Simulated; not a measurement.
# SiPNH2 at 2 levels of theory: results, times and hardware

SiPNH2 (SMILES [SiH]#[N+][PH-]) has 5 atoms, and is taken here as neutral and with spin multiplicity 1. A run at the r²SCAN-D4/def2-SVP level (60 basis functions) needed 3.9 s, on 1 thread of an Intel Xeon at 2.5 GHz (Skylake/Cascade Lake). Every run below took under ten seconds.

Neighbour distances: P–N 1.57 Å, Si–N 1.65 Å, P–H 1.44 Å, Si–H 1.47 Å. Single points, computed with an electronic-structure code. Hardware for each run: 1 thread of an Intel Xeon at 2.5 GHz (Skylake/Cascade Lake).

| Method | Basis | Energy (hartree) | Wall time | Notes |
| --- | --- | --- | --- | --- |
| r²SCAN-D4 | def2-SVP (60 functions) | −686.41413 | 3.9 s | no search from other starts |
| HF | STO-3G (25 functions) | −677.32131 | 0.69 s |  |

No ratio is drawn from the two times, since the runs differ in settings. A busy host probably lengthened the run of r²SCAN-D4/def2-SVP.

The r²SCAN-D4/def2-SVP run was launched with `dft run input.yaml --threads 1 --pin off --max-ram 2610MiB --events-out events.jsonl --progress --plain --runs-dir runs`.

Each time is the wall time of a single run on a shared host, where other jobs can slow it. The times of the program are those of a development build of December 2026. Unless noted, its times include a search for a lower state from other starts. The results hold for the settings shown, and need not be converged.
